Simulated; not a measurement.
C3H13NSi2 at 2 levels of theory: results, times and hardware

C3H13NSi2 (SMILES CCN(C)[SiH2][SiH3]) has 19 atoms, and is taken here as neutral and with spin multiplicity 1. A run at the r²SCAN-D4/def2-SVP level (157 basis functions) took 2.7 s, on 4 threads of an Arm Neoverse V1.

Neighbour distances include: Si–Si 2.30 Å, Si–N 1.72 Å, C–N 1.44 Å, C–C 1.53 Å. Single points, computed with an electronic-structure code. Each one ran with 4 threads of an Arm Neoverse V1.

Method     Basis                     Energy (hartree)  Wall time  Notes
r²SCAN-D4  def2-SVP (157 functions)  −755.39833        2.7 s      no search from other starts
HF         STO-3G (51 functions)     −744.76645        0.22 s

No cost ratio is given, since the runs differ in settings.

The r²SCAN-D4/def2-SVP run was launched with:
    dft run input.yaml --threads 4 --pin off --max-ram 7830MiB --events-out events.jsonl --progress --plain --runs-dir runs

Each time is the wall time of a single run on a shared host, where other jobs can slow it. The program was a development build of December 2026, and later builds may differ in speed. Unless noted, its times include a search for a lower state from other starts. Results belong to these settings; their convergence is not shown here.
